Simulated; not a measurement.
BSi2H6OF3: results and run times by method

BSi2H6OF3 (SMILES F[SiH2][O+]([SiH3])[BH-](F)F) has 13 atoms, and is taken here as neutral and with spin multiplicity 1. A run at the CCSD(T)/def2-SVP level (136 basis functions) took 45 s, on 2 threads of an Arm Neoverse V1. Every run below took under a minute.

Neighbour distances include: Si–F 1.64 Å, Si–O 1.73 to 1.74 Å, B–F 1.35 to 1.42 Å, B–O 1.62 Å. Single points, run with an electronic-structure code. Each one ran with 2 threads of an Arm Neoverse V1.

Method   Basis                       Energy (hartree)  Correlation energy (hartree)  Wall time  Notes
MP2      def2-TZVPP (323 functions)  −981.04209        −1.34810                      15 s       15 frozen orbitals
CCSD(T)  def2-SVP (136 functions)    −980.08298        −1.10352                      45 s       15 frozen orbitals

No cost ratio is given, since the runs differ in settings.

Another geometry was used too. Neighbour distances include: Si–F 1.61 Å, Si–O 1.66 to 1.69 Å, B–F 1.36 to 1.37 Å, B–O 1.63 Å. Single point, computed with an electronic-structure code. Settings: def2-SVP (136 functions); no search from other starts. r²SCAN-D4 took 3.6 s on 2 threads of an Arm Neoverse V1. Result: energy −981.70724 hartree, HOMO–LUMO gap 6.93 eV.

The CCSD(T)/def2-SVP run was launched with:
    dft run input.yaml --threads 2 --pin off --max-ram 6090MiB --events-out events.jsonl --progress --plain --runs-dir runs

Each time is the wall time of a single run on a host shared with other jobs, which makes it rough. The program was a development build of December 2026, and later builds may differ in speed. Unless noted, its times include a search for a lower state from other starts. The results hold for the settings shown, and need not be converged.
